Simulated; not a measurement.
What PBE and CCSD(T) cost for GeO4

GeO4 has 5 atoms, and is taken here with a charge of +1 and with spin multiplicity 2. A run at the CCSD(T)/def2-TZVPP level (172 basis functions) finished in 4.7 min, on 4 threads of an Arm Neoverse V1, building on an earlier run. Every run below took under five minutes.

Neighbour distances: Ge–O 1.62 to 1.81 Å, O–O 1.45 Å. Single points, computed with an electronic-structure code. Settings: unrestricted; no search from other starts. Each run used 4 threads of an Arm Neoverse V1.

Method     Basis                       Energy (hartree)  Correlation energy (hartree)  Wall time  Notes
PBE-D4     def2-TZVP (172 functions)   −2376.87748       –                             2.4 s      started from an earlier run
r²SCAN-D4  def2-TZVP (172 functions)   −2377.31103       –                             7.0 s      started from an earlier run
PBE0-D4    def2-TZVP (172 functions)   −2376.86246       –                             4.2 s
CCSD(T)    def2-TZVPP (172 functions)  −2375.54262       −1.21962                      4.7 min    13 frozen orbitals; started from an earlier run

No ratio to PBE-D4/def2-TZVP is drawn for r²SCAN-D4/def2-TZVP, PBE0-D4/def2-TZVP or CCSD(T)/def2-TZVPP, because of different settings or a start from an earlier run. The T1 diagnostic reaches 0.050, so coupled cluster is less dependable here than usual.

The CCSD(T)/def2-TZVPP run was launched with:
    dft run in.yaml --threads 4 --pin off --events-out ev --progress --plain --max-ram 8704MiB

Times are wall-clock times, each measured once on a host shared with other jobs, which makes it rough. The program was a development build of December 2026, and later builds may differ in speed. The results hold for the settings shown, and need not be converged.
